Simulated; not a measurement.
# C3H6N2 at 2 levels of theory: results, times and hardware

C3H6N2 (SMILES CN=CC=N) has 11 atoms, and is taken here as neutral and with spin multiplicity 3, which need not be its ground state. A run at the PBE0/def2-TZVPD level (239 basis functions) finished in 31 s, on 2 threads of an Intel Xeon at 2.7 GHz. Every run below took under a minute.

Neighbour distances: C–N 1.28 to 1.44 Å, C–C 1.47 Å, N–H 1.04 Å, C–H 1.11 to 1.12 Å. Single point, run with an electronic-structure code. Settings: def2-TZVPD (239 functions); unrestricted. PBE0 took 31 s on 2 threads of an Intel Xeon at 2.7 GHz. Result: energy −227.07245 hartree.

Another geometry was used too. Neighbour distances: C–N 1.26 to 1.42 Å, C–C 1.46 Å, N–H 1.02 Å, C–H 1.09 to 1.10 Å. Single point, computed with an electronic-structure code. Settings: def2-SVP (100 functions); unrestricted; no search from other starts. r²SCAN-D4 took 2.6 s on 2 threads of an Intel Xeon at 2.7 GHz. Result: energy −226.96037 hartree.

The PBE0/def2-TZVPD run was launched with `dft run input.yaml --threads 2 --pin off --max-ram 4350MiB --events-out events.jsonl --progress --plain --runs-dir runs`.

Each time is the wall time of a single run on a shared host, where other jobs can slow it. The program was a development build of December 2026, and later builds may differ in speed. Unless noted, its times include a search for a lower state from other starts. Results belong to these settings; their convergence is not shown here.
